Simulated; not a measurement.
# What PBEsol and HSE06 cost for In13Al3N16

The system is a periodic cell of composition In13Al3N16. A run at the HSE06 level (192 atoms, 1×1×1 k mesh) needed 3.6 min, on one NVIDIA GB200 GPU and 8 threads of an Arm Neoverse V2.

Cell: 192 atoms, space group P1, edges of 13.792, 17.936 and 11.176 Å, angles of 90°, 14.40 Å³ per atom. Single point with forces, populations and analysis of states, run with an electronic-structure code. Settings: plane waves to 420 eV with PAW; a 1×1×1 k mesh; no spin polarisation. HSE06 took 3.6 min on one NVIDIA GB200 GPU and 8 threads of an Arm Neoverse V2. Result: gap 1.33 eV, largest force 0.130 eV/Å.

Starting cell: 192 atoms, space group P1, edges of 13.826, 17.961 and 11.150 Å, angles of 90°, 14.42 Å³ per atom. Relaxation of the atoms and part of the cell, run with an electronic-structure code. Further output: populations. Settings: plane waves to 420 eV with PAW; a 1×1×1 shifted k mesh; no spin polarisation. PBEsol took 10 s on one NVIDIA GB200 GPU and 8 threads of an Arm Neoverse V2. Result: relaxed volume 14.40 Å³/atom, gap 2.23 eV.

The HSE06 run was launched with `dft run in.yaml --threads 8 --pin off --max-ram 118750MiB --runs-dir r --events-out ev --progress --plain --backend cuda --devices 0, --max-vram 170GiB`.

Times are wall-clock times, each measured once on a shared host, where other jobs can slow it. Other jobs may have used the GPU too. The program was a development build of December 2026, and later builds may differ in speed. Gaps are read on the k mesh, which can miss the band edges. The results hold for the settings shown, and need not be converged.
